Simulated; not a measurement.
# How long does r²SCAN take for SrI2?

The system is a periodic cell of composition SrI2. A relaxation of cell and atoms at the r²SCAN level (24 atoms, 4×2×4 k mesh) finished in 6.0 min, on 6 threads of an Intel Xeon 6975P-C (Granite Rapids). Every run below took under ten minutes.

Starting cell: 24 atoms, space group Pbca, edges of 7.900, 15.220 and 8.220 Å, angles of 90°, 41.18 Å³ per atom. Relaxations of cell and atoms, computed with an electronic-structure code. Settings: a 4×2×4 k mesh; no spin polarisation.
- PBE-D3(BJ) (plane waves to 420 eV with PAW): 7.0 min on 4 threads of an Intel Xeon Platinum 8259CL (Cascade Lake); relaxed volume 40.51 Å³/atom, gap 3.95 eV
- r²SCAN (plane waves to 500 eV with PAW (an earlier set)): 6.0 min on 6 threads of an Intel Xeon 6975P-C (Granite Rapids); relaxed volume 42.70 Å³/atom, gap 4.56 eV

No cost ratio is given, since the runs differ in hardware and settings.

The r²SCAN run was launched with `dft run input.yaml --threads 6 --pin off --max-ram 14336MiB --backend cpu --events-out ev --progress --plain --runs-dir out`.

Times are wall-clock times, each measured once on a shared host, where other jobs can slow it. The times of the program are those of a development build of December 2026. Gaps are read on the k mesh, which can miss the band edges. The results hold for the settings shown, and need not be converged.
